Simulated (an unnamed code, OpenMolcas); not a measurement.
What PBE and CCSD(T) cost for C3H9B

C3H9B has 13 atoms, and is taken here with a charge of +1 and with spin multiplicity 2. A run at the CCSD(T)/def2-SVP level (101 basis functions) took 4.3 min in the unnamed code, on 1 thread of an Arm Neoverse V1.

Neighbour distances: B–C 1.57 Å, C–H 1.09 to 1.10 Å. Single points, computed with the unnamed code. Settings: def2-SVP (101 functions); unrestricted. Each one ran with 1 thread of an Arm Neoverse V1.

Method    Energy (hartree)  Correlation energy (hartree)  Wall time  Notes
BLYP      −144.01380        –                             49 s
PBE       −143.89218        –                             47 s
r²SCAN    −144.01428        –                             2.0 min
HF        −143.06358        –                             21 s
B3LYP     −144.11687        –                             1.9 min
HSE06     −143.91074        –                             1.8 min
ωB97M-V   −143.99365        –                             9.0 min
B2PLYP    −143.91599        –                             59 s       4 frozen orbitals
MP2       −143.56365        −0.50008                      17 s       4 frozen orbitals
RPA@PBE0  −143.85522        −0.81646                      2.0 min    4 frozen orbitals
CCSD(T)   −143.64353        −0.57996                      4.3 min    4 frozen orbitals

No ratio to PBE is drawn for the higher levels, because of different settings or searches for a lower state. MP2 gives 86 % of the correlation energy of CCSD(T).

The geometry is the same as above. Single points, run with OpenMolcas 26.06. Settings: def2-SVP (101 functions); unrestricted. Each one ran with 1 thread of an Arm Neoverse V1.

Method  Energy (hartree)
PBE     −143.89189
r²SCAN  −144.01428
HF      −143.06354
B3LYP   −144.11687

The CCSD(T) run was launched with:
    dft run in.yaml --threads 1 --pin off --max-ram 3480MiB --events-out events.jsonl --progress --plain --runs-dir runs

Times are wall-clock times, each measured once on a shared host, where other jobs can slow it. The unnamed code was a development build of December 2026, and later builds may differ in speed. Unless noted, its times include a search for a lower state from other starts. Results belong to these settings; their convergence is not shown here.
